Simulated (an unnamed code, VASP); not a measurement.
# What r²SCAN cost for Hf2Bi

The system is a crystal of composition Hf2Bi. A relaxation of cell and atoms at the r²SCAN level (6 atoms, 6×6×10 k mesh) needed 2.0 h in VASP, with 1 MPI rank on an Intel Xeon (Emerald Rapids).

Starting cell: 6 atoms, space group P4_2/mnm, edges of 6.566, 6.566 and 4.103 Å, angles of 90°, 29.48 Å³ per atom. Relaxation of cell and atoms, computed with VASP 6.6.1. Settings: plane waves to 550 eV with PAW (Bi_d, Hf_pv); a 6×6×10 k mesh; no spin polarisation. r²SCAN took 2.0 h with 1 MPI rank on an Intel Xeon (Emerald Rapids). Result: relaxed volume 29.29 Å³/atom, no gap.

The time of r²SCAN includes a first relaxation with PBE, which took 36 min.

Starting cell: 6 atoms, space group P4_2/mnm, edges of 6.558, 6.558 and 4.022 Å, angles of 90°, 28.83 Å³ per atom. Relaxation of cell and atoms, run with the unnamed code. Further output: fields on a grid. Settings: plane waves to 420 eV with PAW; a 6×6×10 k mesh; no spin polarisation; PBEsol. Result: relaxed volume 28.96 Å³/atom, no gap.

Each step of the r²SCAN run was launched with `mpirun -np 1 vasp_std > vasp.out`.

Times are wall-clock times, each measured once on a host shared with other jobs, which makes it rough. The unnamed code was a development build of December 2026. The results hold for the settings shown, and need not be converged.
